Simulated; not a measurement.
CH3NSSi at 8 levels of theory: results, times and hardware

CH3NSSi has 7 atoms, and is taken here with a charge of +1 and with spin multiplicity 2. A run at the CCSD(T)/def2-TZVPP level (188 basis functions) took 11 min, on 2 threads of an Arm Neoverse V2.

Neighbour distances include: Si–S 2.12 Å, C–S 1.83 Å, Si–C 1.82 Å, C–N 1.25 Å. Single points, run with an electronic-structure code. Settings: unrestricted. Hardware for each run: 2 threads of an Arm Neoverse V2.

Method     Basis                       Energy (hartree)  Correlation energy (hartree)  Wall time  Notes
PBE-D4     def2-TZVPP (188 functions)  −781.62112        –                             9.0 s
r²SCAN-D4  def2-TZVPP (188 functions)  −781.93719        –                             25 s
B3LYP-D4   def2-TZVPP (188 functions)  −782.08371        –                             20 s
PBE0-D4    def2-TZVPP (188 functions)  −781.67080        –                             18 s
ωB97M-V    def2-TZVPP (188 functions)  −781.95678        –                             57 s
B2PLYP     def2-TZVPP (188 functions)  −781.71398        –                             26 s       12 frozen orbitals
MP2        def2-QZVPP (344 functions)  −780.89145        −0.62380                      63 s       12 frozen orbitals
CCSD(T)    def2-TZVPP (188 functions)  −780.91051        −0.66695                      11 min     12 frozen orbitals

No ratio to PBE-D4/def2-TZVPP is drawn for the higher levels, because of different settings or searches for a lower state. ⟨S²⟩ of the unrestricted determinant reaches 1.00, against 0.75 for a pure spin state.

The CCSD(T)/def2-TZVPP run was launched with:
    dft run in.yaml --threads 2 --pin off --events-out ev --progress --plain --max-ram 4352MiB

Each time is the wall time of a single run on a shared host, where other jobs can slow it. The times of the program are those of a development build of December 2026. Unless noted, its times include a search for a lower state from other starts. The results hold for the settings shown, and need not be converged.
